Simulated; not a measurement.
# Si2H5OF: results and run times by method

Si2H5OF has 9 atoms, and is taken here with a charge of +1 and with spin multiplicity 2. A run at the CCSD(T)/def2-SVP level (89 basis functions) took 22 s, on 1 thread of an Arm Neoverse V1. Every run below took under a minute.

Neighbour distances include: Si–Si 2.64 Å, Si–F 1.59 Å, Si–O 1.61 Å, Si–H 1.48 Å. Single points, computed with an electronic-structure code. Settings: def2-SVP (89 functions); unrestricted. Each run used 1 thread of an Arm Neoverse V1.
- PBE: 3.3 s; energy −756.00204 hartree
- HF: 1.5 s; energy −754.52581 hartree
- B3LYP: 4.8 s; energy −756.52299 hartree
- ωB97M-V: 23 s; energy −756.37275 hartree
- MP2 (12 frozen orbitals): 1.6 s; energy −755.07824 hartree, correlation energy −0.55244 hartree
- CCSD(T) (12 frozen orbitals): 22 s; energy −755.13087 hartree, correlation energy −0.60507 hartree

No ratio to PBE is drawn for the higher levels, because of different settings or searches for a lower state. MP2 gives 91 % of the correlation energy of CCSD(T).

The CCSD(T) run was launched with `dft run run.yaml --threads 1 --pin off --max-ram 3480MiB --events-out events.jsonl --progress --plain --runs-dir runs`.

Times are wall-clock times, each measured once on a host shared with other jobs, which makes it rough. The times of the program are those of a development build of December 2026. Unless noted, its times include a search for a lower state from other starts. Results belong to these settings; their convergence is not shown here.
